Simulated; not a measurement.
# C3HCaF: results and run times by method

C3HCaF (SMILES F[CH][C][C][Ca]) has 6 atoms, and is taken here as neutral and with spin multiplicity 3, which need not be its ground state. A run at the r²SCAN-D4/def2-SVP level (85 basis functions) finished in 2.9 s, on 1 thread of an Intel Xeon 6975P-C (Granite Rapids). Every run below took under ten seconds.

Neighbour distances: Ca–C 2.31 Å, C–F 1.36 Å, C–C 1.25 to 1.36 Å, C–H 1.08 Å. Single points, computed with an electronic-structure code. Settings: unrestricted. Each one ran with 1 thread of an Intel Xeon 6975P-C (Granite Rapids).

| Method | Basis | Energy (hartree) | Wall time | Notes |
| --- | --- | --- | --- | --- |
| r²SCAN-D4 | def2-SVP (85 functions) | −891.81927 | 2.9 s | no search from other starts |
| HF | STO-3G (34 functions) | −880.66405 | 0.24 s |  |

No ratio is drawn from the two times, since the runs differ in settings. ⟨S²⟩ of the unrestricted determinant reaches 2.47, against 2.00 for a pure spin state.

The r²SCAN-D4/def2-SVP run was launched with `dft run input.yaml --threads 1 --pin off --max-ram 2610MiB --events-out events.jsonl --progress --plain --runs-dir runs`.

Times are wall-clock times, each measured once on a shared host, where other jobs can slow it. The program was a development build of December 2026, and later builds may differ in speed. Unless noted, its times include a search for a lower state from other starts. Results belong to these settings; their convergence is not shown here.
